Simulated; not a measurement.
# Timings for CH6BGeNSi: r²SCAN, CCSD(T) and more

CH6BGeNSi (SMILES B[SiH2][GeH2][C]#N) has 11 atoms, and is taken here as neutral and with spin multiplicity 1. A run at the CCSD(T)/def2-SVP level (122 basis functions) finished in 23 s, on 2 threads of an AMD EPYC 7R43 (Zen 3). Every run below took under a minute.

Neighbour distances include: Ge–Si 2.42 Å, Ge–C 1.94 Å, B–Si 2.01 Å, C–N 1.16 Å. Single points, run with an electronic-structure code. Hardware for each run: 2 threads of an AMD EPYC 7R43 (Zen 3).

| Method | Basis | Energy (hartree) | Correlation energy (hartree) | Wall time | Notes |
| --- | --- | --- | --- | --- | --- |
| MP2 | def2-TZVPP (267 functions) | −2485.62834 | −0.81426 | 13 s | 17 frozen orbitals |
| CCSD(T) | def2-SVP (122 functions) | −2485.06883 | −0.76015 | 23 s | 17 frozen orbitals |

No cost ratio is given, since the runs differ in settings.

Another geometry was used too. Neighbour distances include: Ge–Si 2.39 Å, Ge–C 1.92 Å, B–Si 1.94 Å, C–N 1.15 Å. Single point, computed with an electronic-structure code. Settings: def2-SVP (122 functions); no search from other starts. r²SCAN-D4 took 2.9 s on 2 threads of an AMD EPYC 7R43 (Zen 3). Result: energy −2487.19706 hartree, HOMO–LUMO gap 4.15 eV.

The CCSD(T)/def2-SVP run was launched with `dft run input.yaml --threads 2 --pin off --max-ram 5220MiB --events-out events.jsonl --progress --plain --runs-dir runs`.

Times are wall-clock times, each measured once on a host shared with other jobs, which makes it rough. The times of the program are those of a development build of December 2026. Unless noted, its times include a search for a lower state from other starts. The results hold for the settings shown, and need not be converged.
